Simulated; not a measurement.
# What PBE and MP2 cost for CH4OSi

CH4OSi has 7 atoms, and is taken here with a charge of +1 and with spin multiplicity 2. A run at the MP2/def2-TZVP level (123 basis functions) needed 1.3 s, on 1 thread of an Intel Xeon 6975P-C (Granite Rapids). Every run below took under ten seconds.

Neighbour distances: Si–O 1.57 Å, C–O 1.43 Å, Si–H 1.52 Å, C–H 1.10 Å. Single points, computed with an electronic-structure code. Settings: def2-TZVP (123 functions); unrestricted. Hardware for each run: 1 thread of an Intel Xeon 6975P-C (Granite Rapids).
- PBE: 1.6 s; energy −404.66799 hartree
- r²SCAN: 3.3 s; energy −404.86183 hartree
- HF: 0.96 s; energy −403.75515 hartree
- B3LYP: 2.0 s; energy −404.97835 hartree
- ωB97M-V: 6.3 s; energy −404.88190 hartree
- MP2 (7 frozen orbitals): 1.3 s; energy −404.22736 hartree, correlation energy −0.47221 hartree

No ratio to PBE is drawn for the higher levels, because of searches for a lower state.

The MP2 run was launched with `dft run input.yaml --threads 1 --pin off --max-ram 3480MiB --events-out events.jsonl --progress --plain --runs-dir runs`.

Times are wall-clock times, each measured once on a shared host, where other jobs can slow it. The program was a development build of December 2026, and later builds may differ in speed. Unless noted, its times include a search for a lower state from other starts. The results hold for the settings shown, and need not be converged.
